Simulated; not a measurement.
# Timings for C2H6BI: LDA, CCSD(T) and more

C2H6BI has 10 atoms, and is taken here as neutral and with spin multiplicity 1. A run at the CCSD(T)/def2-TZVPP level (227 basis functions) took 32 s, on 4 threads of an Intel Xeon 6975P-C (Granite Rapids). Every run below took under a minute.

Neighbour distances include: C–I 2.23 Å, B–I 2.46 Å, C–C 1.50 Å, B–C 1.55 Å. Single points, run with an electronic-structure code. Settings: core potential. Each run used 4 threads of an Intel Xeon 6975P-C (Granite Rapids).

| Method | Basis | Energy (hartree) | Correlation energy (hartree) | HOMO–LUMO gap (eV) | Dipole (D) | Wall time | Notes |
| --- | --- | --- | --- | --- | --- | --- | --- |
| LDA | def2-TZVPP (227 functions) | −400.93722 | – | 4.09 | – | 0.65 s |  |
| revPBE-D4 | def2-TZVPP (227 functions) | −402.43975 | – | 4.20 | – | 0.95 s |  |
| B97M-V | def2-TZVPP (227 functions) | −402.40430 | – | 4.74 | – | 3.4 s |  |
| r²SCAN-D4 | def2-TZVPP (227 functions) | −402.45559 | – | 4.65 | 1.91 | 1.9 s | also forces |
| HSE06-D4 | def2-TZVPP (227 functions) | −402.28096 | – | 5.46 | – | 1.5 s |  |
| PBE0-D4 | def2-TZVPP (227 functions) | −402.29000 | – | 6.23 | – | 1.3 s |  |
| r²SCAN0-D4 | def2-TZVPP (227 functions) | −402.42399 | – | 6.53 | – | 1.9 s |  |
| B2PLYP | def2-TZVPP (227 functions) | −402.13396 | – | – | – | 2.7 s | 7 frozen orbitals |
| MP2 | def2-QZVPP (433 functions) | −401.76244 | −1.16082 | – | – | 10 s | 7 frozen orbitals |
| RPA@PBE | def2-TZVPP (227 functions) | −401.97399 | −1.41944 | – | – | 2.9 s | 7 frozen orbitals |
| CCSD(T) | def2-TZVPP (227 functions) | −401.59126 | −0.99599 | – | – | 32 s | 7 frozen orbitals |

On like hardware and at like settings, B2PLYP/def2-TZVPP took about 0.80 times as long as B97M-V/def2-TZVPP, RPA@PBE/def2-TZVPP about 0.86 times and CCSD(T)/def2-TZVPP about 9.4 times. A ratio under one can come from fewer iterations or a quieter host. No ratio to B97M-V/def2-TZVPP is drawn for MP2/def2-QZVPP, since the runs differ in settings.

The CCSD(T)/def2-TZVPP run was launched with `dft run in.yaml --threads 4 --pin off --events-out ev --progress --plain --max-ram 10444MiB`.

Times are wall-clock times, each measured once on a shared host, where other jobs can slow it. The times of the program are those of a development build of December 2026. Unless noted, its times include a search for a lower state from other starts. Results belong to these settings; their convergence is not shown here.
